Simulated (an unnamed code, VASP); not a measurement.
# How long does HSE06 take for TiPdSe2?

The system is a crystal of composition TiPdSe2. A run at the HSE06 level (4 atoms, 6×6×4 k mesh) finished in 23 min in the unnamed code, on 1 thread of an Intel Xeon 6975P-C (Granite Rapids).

Cell: 4 atoms, space group P-4m2, edges of 4.063, 4.063 and 6.472 Å, angles of 90°, 26.72 Å³ per atom. Single points, run with the unnamed code. Settings: no spin polarisation. Each one ran with 1 thread of an Intel Xeon 6975P-C (Granite Rapids).

| Method | Basis | k mesh | Gap (eV) | Pressure (GPa) | Largest force (eV/Å) | Wall time | Notes |
| --- | --- | --- | --- | --- | --- | --- | --- |
| PBE | PAW, 420 eV | 10×10×6 | 0.30 | – | – | 14 s | started from an earlier run; also analysis of states |
| r²SCAN | PAW, 500 eV | 10×10×6 | 0.38 | −1.5 | 0.186 | 29 s | also forces and stress |
| HSE06 | PAW, 420 eV | 6×6×4 | 0.87 | −2.2 | 0.385 | 23 min | also forces, stress, bands on a path, DOS, populations and fields on a grid |

No ratio to PBE is drawn for r²SCAN or HSE06, since the runs differ in settings.

The cell is the same as above. Single points with forces and stress, computed with VASP 6.6.1. Settings: no spin polarisation.

| Method | Basis | k mesh | Gap (eV) | Pressure (GPa) | Largest force (eV/Å) |
| --- | --- | --- | --- | --- | --- |
| PBE | PAW (Pd, Se, Ti_sv), 500 eV | 10×10×6 | 0.29 | 0.1 | 0.019 |
| r²SCAN | PAW (Pd, Se, Ti_sv), 550 eV | 10×10×6 | 0.38 | −1.3 | 0.147 |
| HSE06 | PAW (Pd, Se, Ti_sv), 400 eV | 6×6×4 | 0.86 | −2.4 | 0.384 |

The HSE06 (unnamed code) run was launched with `dft run input.yaml --threads 1 --pin off --max-ram 2560MiB --backend cpu --events-out ev --progress --plain --runs-dir out`.

Each time is the wall time of a single run on a host shared with other jobs, which makes it rough. The unnamed code was a development build of December 2026, and later builds may differ in speed. Gaps are read on the k mesh, which can miss the band edges. Results belong to these settings; their convergence is not shown here.
